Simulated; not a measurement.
# Timings for CH4ClOSn: B97 and ωB97X

CH4ClOSn has 8 atoms, and is taken here with a charge of +1 and with spin multiplicity 1. A run at the ωB97X/def2-TZVPP level (210 basis functions) needed 44 s, on 4 threads of an Arm Neoverse V2. Every run below took under a minute.

Neighbour distances include: Sn–Cl 2.37 Å, Sn–O 1.97 Å, Sn–C 2.17 Å, O–H 0.96 Å. Single points, run with an electronic-structure code. Settings: unrestricted; core potential. Each one ran with 4 threads of an Arm Neoverse V2.

| Method | Basis | Energy (hartree) | Wall time | Notes |
| --- | --- | --- | --- | --- |
| B97 | def2-TZVP (173 functions) | −789.97110 | 8.5 s |  |
| ωB97X | def2-TZVPP (210 functions) | −791.36268 | 44 s | scalar-relativistic; also forces |

No cost ratio is given, since the runs differ in settings.

The ωB97X/def2-TZVPP run was launched with `dft run in.yaml --threads 4 --pin off --events-out ev --progress --plain --max-ram 10444MiB`.

Each time is the wall time of a single run on a host shared with other jobs, which makes it rough. The program was a development build of December 2026, and later builds may differ in speed. Unless noted, its times include a search for a lower state from other starts. The results hold for the settings shown, and need not be converged.
